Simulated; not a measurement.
# How long does CCSD(T) take for SiH2ClF?

SiH2ClF has 5 atoms, and is taken here with a charge of +1 and with spin multiplicity 2. A run at the CCSD(T)/def2-QZVPP level (257 basis functions) needed 26 s, on one NVIDIA H100 GPU and 2 threads of an AMD EPYC 7R13 (Zen 3). Every run below took under a minute.

Neighbour distances: Si–Cl 2.04 Å, Si–F 1.59 Å, Si–H 1.48 Å. Single points, computed with an electronic-structure code. Settings: unrestricted.

| Method | Basis | Energy (hartree) | Correlation energy (hartree) | Wall time | Hardware | Notes |
| --- | --- | --- | --- | --- | --- | --- |
| PBE-D4 | def2-TZVPP (143 functions) | −850.06707 | – | 9.0 s | 2 threads, AMD EPYC 7R13 (Zen 3) |  |
| r²SCAN-D4 | def2-TZVPP (143 functions) | −850.39825 | – | 25 s | 2 threads, AMD EPYC 7R13 (Zen 3) |  |
| B3LYP-D4 | def2-TZVPP (143 functions) | −850.53194 | – | 4.2 s | 2 threads, AMD EPYC 7R13 (Zen 3) |  |
| PBE0-D4 | def2-TZVPP (143 functions) | −850.11956 | – | 3.9 s | 2 threads, AMD EPYC 7R13 (Zen 3) |  |
| ωB97M-V | def2-TZVPP (143 functions) | −850.41110 | – | 23 s | 2 threads, AMD EPYC 7R13 (Zen 3) |  |
| B2PLYP | def2-TZVPP (143 functions) | −850.18188 | – | 13 s | 2 threads, AMD EPYC 7R13 (Zen 3) | 11 frozen orbitals |
| CCSD(T) | def2-TZVPP (143 functions) | −849.39467 | −0.58364 | 14 s | 1 × NVIDIA H100 + 2 threads, AMD EPYC 7R13 (Zen 3) | 11 frozen orbitals |
| CCSD(T) | def2-QZVPP (257 functions) | −849.47134 | −0.63260 | 26 s | 1 × NVIDIA H100 + 2 threads, AMD EPYC 7R13 (Zen 3) | 11 frozen orbitals |

No ratio to PBE-D4/def2-TZVPP is drawn for the higher levels, because of different hardware or settings or searches for a lower state. The T1 diagnostic reaches 0.046, so coupled cluster is less dependable here than usual. A busy host probably lengthened the runs of CCSD(T)/def2-TZVPP and CCSD(T)/def2-QZVPP.

The CCSD(T)/def2-QZVPP run was launched with `dft run in.yaml --threads 2 --pin off --events-out ev --progress --plain --max-ram 32768MiB --backend cuda --devices 0, --max-vram 18GiB`.

Times are wall-clock times, each measured once on a host shared with other jobs, which makes it rough. Other jobs may have used the GPU too. The program was a development build of December 2026, and later builds may differ in speed. Unless noted, its times include a search for a lower state from other starts. Results belong to these settings; their convergence is not shown here.
